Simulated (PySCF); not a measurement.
AsH4O2F3: results and run times by method

AsH4O2F3 (SMILES F[As](F)F.O.O) has 10 atoms, and is taken here as neutral and with spin multiplicity 1. An NMR calculation at the PBE0/pcSseg-1 level (146 basis functions) finished in 33 s in PySCF, on 1 thread of an Arm Neoverse N1. Every run below took under a minute.

Neighbour distances: As–F 1.71 to 1.76 Å, O–H 0.96 Å. No bond of normal length joins AsF3, H2O and H2O, which come within 2.15 Å. NMR calculation with field gradients, computed with PySCF 2.14.0 (with in-house routines). Settings: pcSseg-1 (146 functions); density fitting. PBE0 took 33 s on 1 thread of an Arm Neoverse N1. Result: mean H shielding 29.36 ppm, HOMO–LUMO gap 8.30 eV.

The geometry is the same as above. TDDFT calculation with polarisability, run with PySCF 2.14.0 (with in-house routines). Settings: def2-SVPD (185 functions); density fitting. KT3 (3 singlets and 2 triplets; Tamm–Dancoff) took 57 s on 1 thread of an Arm Neoverse N1. Result: lowest singlet excitation 6.11 eV, HOMO–LUMO gap 5.85 eV.

Times are wall-clock times, each measured once on a host shared with other jobs, which makes it rough. The results hold for the settings shown, and need not be converged.
